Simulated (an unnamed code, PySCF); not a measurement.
# What CCSD(T) cost for C6H3NO2

C6H3NO2 (SMILES N#Cc1ccoc(=O)c1) has 12 atoms, and is taken here as neutral and with spin multiplicity 1. A run at the CCSD(T)/def2-SVP level (141 basis functions) finished in 37 s in the unnamed code, on 4 threads of an Arm Neoverse V1.

Neighbour distances: C–O 1.20 to 1.39 Å, C–N 1.14 Å, C–C 1.35 to 1.45 Å, C–H 1.08 Å. NMR calculations, run with PySCF 2.14.0 (with in-house routines). Settings: density fitting. Hardware for each run: 1 thread of an Intel Xeon Platinum 8488C (Sapphire Rapids).
- BLYP (STO-3G, 48 functions): mean C shielding 129.1 ppm, mean H shielding 26.00 ppm, HOMO–LUMO gap 2.69 eV
- OPBE (pcSseg-1, 168 functions): mean C shielding 58.3 ppm, mean H shielding 24.75 ppm, HOMO–LUMO gap 2.97 eV
- PBE0 (pcSseg-1, 168 functions; also field gradients and a triplet excitation): mean C shielding 50.1 ppm, mean H shielding 24.78 ppm, HOMO–LUMO gap 4.73 eV

No ratio to BLYP/STO-3G is drawn for PBE0/pcSseg-1, since the runs differ in settings.

Another geometry was used too. Neighbour distances: C–O 1.20 to 1.41 Å, C–N 1.16 Å, C–C 1.35 to 1.46 Å, C–H 1.09 Å. Single points, computed with the unnamed code. Each one ran with 4 threads of an Arm Neoverse V1.
- MP2 (def2-TZVPP, 321 functions; 9 frozen orbitals): 9.6 s; energy −434.82294 hartree, correlation energy −1.55889 hartree
- CCSD(T) (def2-SVP, 141 functions; 9 frozen orbitals): 37 s; energy −434.11634 hartree, correlation energy −1.35435 hartree

No ratio is drawn from the two times, since the runs differ in settings.

Neighbour distances: C–O 1.20 to 1.39 Å, C–N 1.14 Å, C–C 1.35 to 1.45 Å, C–H 1.08 Å. Single point, computed with the unnamed code. Settings: def2-SVP (141 functions); no search from other starts. r²SCAN-D4 took 2.0 s on 4 threads of an Arm Neoverse V1. Result: energy −435.04824 hartree.

The CCSD(T)/def2-SVP run was launched with `dft run input.yaml --threads 4 --pin off --max-ram 7830MiB --events-out events.jsonl --progress --plain --runs-dir runs`.

Times are wall-clock times, each measured once on a host shared with other jobs, which makes it rough. The times of the unnamed code are those of a development build of December 2026. Unless noted, its times include a search for a lower state from other starts. The results hold for the settings shown, and need not be converged.
